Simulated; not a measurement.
# The cost of calculations on GeSi2HF2

GeSi2HF2 (SMILES F[Si](F)=[Ge]=[SiH+]) has 6 atoms, and is taken here with a charge of +1 and with spin multiplicity 1. A run at the r²SCAN-D4/def2-SVP level (101 basis functions) needed 12 s, on 1 thread of an Intel Xeon at 2.5 GHz (Skylake/Cascade Lake). Every run below took under a minute.

Neighbour distances: Ge–Si 2.30 to 2.36 Å, Si–F 1.58 to 1.59 Å, Si–H 1.49 Å. Single points, run with an electronic-structure code. Hardware for each run: 1 thread of an Intel Xeon at 2.5 GHz (Skylake/Cascade Lake).
- r²SCAN-D4 (def2-SVP, 101 functions; no search from other starts): 12 s; energy −2855.28202 hartree, HOMO–LUMO gap 1.68 eV
- HF (STO-3G, 47 functions): 2.8 s; energy −2819.34905 hartree

No cost ratio is given, since the runs differ in settings. A busy host probably lengthened the runs of r²SCAN-D4/def2-SVP and HF/STO-3G.

The r²SCAN-D4/def2-SVP run was launched with `dft run input.yaml --threads 1 --pin off --max-ram 2610MiB --events-out events.jsonl --progress --plain --runs-dir runs`.

Times are wall-clock times, each measured once on a shared host, where other jobs can slow it. The times of the program are those of a development build of December 2026. Unless noted, its times include a search for a lower state from other starts. Results belong to these settings; their convergence is not shown here.
